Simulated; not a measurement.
Timings for CH7NO2Si: PBE, CCSD(T) and more

CH7NO2Si (SMILES NC[SiH](O)O) has 12 atoms, and is taken here as neutral and with spin multiplicity 1. A run at the CCSD(T)/def2-TZVPP level (264 basis functions) needed 3.7 min, on 4 threads of an Arm Neoverse V1. Every run below took under five minutes.

Neighbour distances include: Si–O 1.64 Å, Si–C 1.88 Å, C–N 1.47 Å, Si–H 1.48 Å. Single points, computed with an electronic-structure code. Each run used 4 threads of an Arm Neoverse V1.

Method     Basis                       Energy (hartree)  Correlation energy (hartree)  HOMO–LUMO gap (eV)  Dipole (D)  Wall time  Notes
PBE-D4     def2-TZVPP (264 functions)  −536.80363        –                             5.49                3.04        2.6 s      also forces
r²SCAN-D4  def2-TZVPP (264 functions)  −537.07934        –                             6.39                3.07        4.8 s      also forces
B3LYP-D4   def2-TZVPP (264 functions)  −537.27208        –                             7.26                3.10        4.7 s      also forces
PBE0-D4    def2-TZVPP (264 functions)  −536.84288        –                             7.81                –           3.0 s
ωB97X-V    def2-TZVPP (264 functions)  −537.10682        –                             12.19               –           8.0 s
B2PLYP     def2-TZVPP (264 functions)  −536.93600        –                             –                   –           6.0 s      9 frozen orbitals
MP2        def2-QZVPP (508 functions)  −536.36951        −1.07118                      –                   –           28 s       9 frozen orbitals
CCSD(T)    def2-TZVPP (264 functions)  −536.34176        −1.06499                      –                   –           3.7 min    9 frozen orbitals

With matching settings and hardware, r²SCAN-D4/def2-TZVPP took about 1.9 times as long as PBE-D4/def2-TZVPP, and B3LYP-D4/def2-TZVPP about 1.8 times. No ratio to PBE-D4/def2-TZVPP is drawn for the other higher levels, since the runs differ in settings.

The CCSD(T)/def2-TZVPP run was launched with:
    dft run in.yaml --threads 4 --pin off --events-out ev --progress --plain --max-ram 10444MiB

Times are wall-clock times, each measured once on a shared host, where other jobs can slow it. The times of the program are those of a development build of December 2026. Unless noted, its times include a search for a lower state from other starts. Results belong to these settings; their convergence is not shown here.
